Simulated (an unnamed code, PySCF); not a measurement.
# How long does PBE0 take for C4H5N3?

C4H5N3 (SMILES Cc1ccnnn1) has 12 atoms, and is taken here as neutral and with spin multiplicity 1. An NMR calculation at the PBE0/pcSseg-1 level (144 basis functions) finished in 16 s in PySCF, on 1 thread of an Arm Neoverse V1.

Neighbour distances: N–N 1.29 Å, C–N 1.33 Å, C–C 1.38 to 1.49 Å, C–H 1.08 to 1.09 Å. Single points, run with the unnamed code. Hardware for each run: 2 threads of an AMD EPYC 7R43 (Zen 3).

| Method | Basis | Energy (hartree) | Notes |
| --- | --- | --- | --- |
| r²SCAN-D4 | def2-SVP (123 functions) | −319.19630 | no search from other starts |
| HF | STO-3G (40 functions) | −313.66445 |  |

Neighbour distances: N–N 1.29 Å, C–N 1.33 Å, C–C 1.38 to 1.49 Å, C–H 1.08 to 1.09 Å. NMR calculation with field gradients and fields on a grid, computed with PySCF 2.14.0 (with in-house routines). Settings: pcSseg-1 (144 functions); density fitting. PBE0 took 16 s on 1 thread of an Arm Neoverse V1. Result: mean C shielding 71.3 ppm, mean H shielding 26.69 ppm, HOMO–LUMO gap 5.21 eV.

The r²SCAN-D4/def2-SVP run was launched with `dft run input.yaml --threads 2 --pin off --max-ram 4350MiB --events-out events.jsonl --progress --plain --runs-dir runs`.

Times are wall-clock times, each measured once on a host shared with other jobs, which makes it rough. Results belong to these settings; their convergence is not shown here.
